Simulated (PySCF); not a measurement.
# YbN3H6: results and run times by method

YbN3H6 has 10 atoms, and is taken here as neutral and with spin multiplicity 1. A run at the PBE0 level (105 basis functions) took 5.3 s in PySCF, on 2 threads of an Arm Neoverse V1, building on an earlier run. Every run below took under ten seconds.

Neighbour distances: Yb–N 2.14 Å, N–H 1.03 Å. Single points with forces, run with PySCF 2.14.0. Settings: Yb lcecp-1-SVP with ECP59, N def2-SVP, H def2-SVP (105 functions); density fitting; 13 f electrons in the core, outside the multiplicity; started from an earlier run. Hardware for each run: 2 threads of an Arm Neoverse V1.

| Method | Energy (hartree) | HOMO–LUMO gap (eV) | Dipole (D) | Wall time |
| --- | --- | --- | --- | --- |
| PBE | −207.04868 | 2.99 | 0.07 | 5.8 s |
| r²SCAN | −207.16890 | 3.64 | 0.08 | 8.9 s |
| PBE0 | −207.04492 | 5.07 | 0.08 | 5.3 s |
| ωB97X | −207.20437 | 9.20 | 0.09 | 7.1 s |

No ratio to PBE is drawn for r²SCAN, PBE0 or ωB97X, because of a start from an earlier run.

The PBE0 run was launched with `OMP_NUM_THREADS=2 python run.py`.

Times are wall-clock times, each measured once on a host shared with other jobs, which makes it rough. Results belong to these settings; their convergence is not shown here.
